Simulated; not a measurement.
# The cost of calculations on C3H9Sn

C3H9Sn (SMILES [CH3][Sn+]([CH3])[CH3]) has 13 atoms, and is taken here with a charge of +1 and with spin multiplicity 3, which need not be its ground state. A run at the PBE0/def2-TZVPD level (248 basis functions) needed 3.0 min, on 2 threads of an Intel Xeon at 2.5 GHz (Skylake/Cascade Lake). Every run below took under five minutes.

Neighbour distances: Sn–C 2.14 Å, C–H 1.10 Å. Single point, run with an electronic-structure code. Settings: def2-TZVPD (248 functions); unrestricted; core potential. PBE0 took 3.0 min on 2 threads of an Intel Xeon at 2.5 GHz (Skylake/Cascade Lake). Result: energy −333.52044 hartree.

Another geometry was used too. Neighbour distances: Sn–C 2.22 Å, C–H 1.09 Å. Single point, run with an electronic-structure code. Settings: def2-SVP (113 functions); unrestricted; no search from other starts; core potential. r²SCAN-D4 took 11 s on 2 threads of an Intel Xeon at 2.5 GHz (Skylake/Cascade Lake). Result: energy −333.52972 hartree.

The PBE0/def2-TZVPD run was launched with `dft run input.yaml --threads 2 --pin off --max-ram 4350MiB --events-out events.jsonl --progress --plain --runs-dir runs`.

Times are wall-clock times, each measured once on a host shared with other jobs, which makes it rough. The times of the program are those of a development build of December 2026. Unless noted, its times include a search for a lower state from other starts. The results hold for the settings shown, and need not be converged.
